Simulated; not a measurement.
# C22H12F6N4: results and run times by method

C22H12F6N4 has 44 atoms, and is taken here with a charge of +1 and with spin multiplicity 2. A run at the PBE0-D4/def2-TZVP level (1064 basis functions) needed 15 s, on one NVIDIA H100 GPU and 2 threads of an AMD EPYC 7R13 (Zen 3). Every run below took under a minute.

Neighbour distances: C–F 1.35 to 1.36 Å, C–N 1.33 to 1.35 Å, C–C 1.40 to 1.52 Å, C–H 1.10 Å. Single points, computed with an electronic-structure code. Settings: def2-TZVP (1064 functions); unrestricted; no search from other starts; density fitting. Each one ran with one NVIDIA H100 GPU and 2 threads of an AMD EPYC 7R13 (Zen 3).

| Method | Energy (hartree) | Wall time | Notes |
| --- | --- | --- | --- |
| PBE-D4 | −1662.24018 | 19 s | started from an earlier run |
| PBE0-D4 | −1662.26415 | 15 s |  |

No cost ratio is given, since the runs differ in settings.

The PBE0-D4 run was launched with `dft run in.yaml --threads 2 --pin off --events-out ev --progress --plain --max-ram 32768MiB --backend cuda --devices 0, --max-vram 18GiB`.

Each time is the wall time of a single run on a host shared with other jobs, which makes it rough. Other jobs may have used the GPU too. The program was a development build of December 2026, and later builds may differ in speed. Results belong to these settings; their convergence is not shown here.
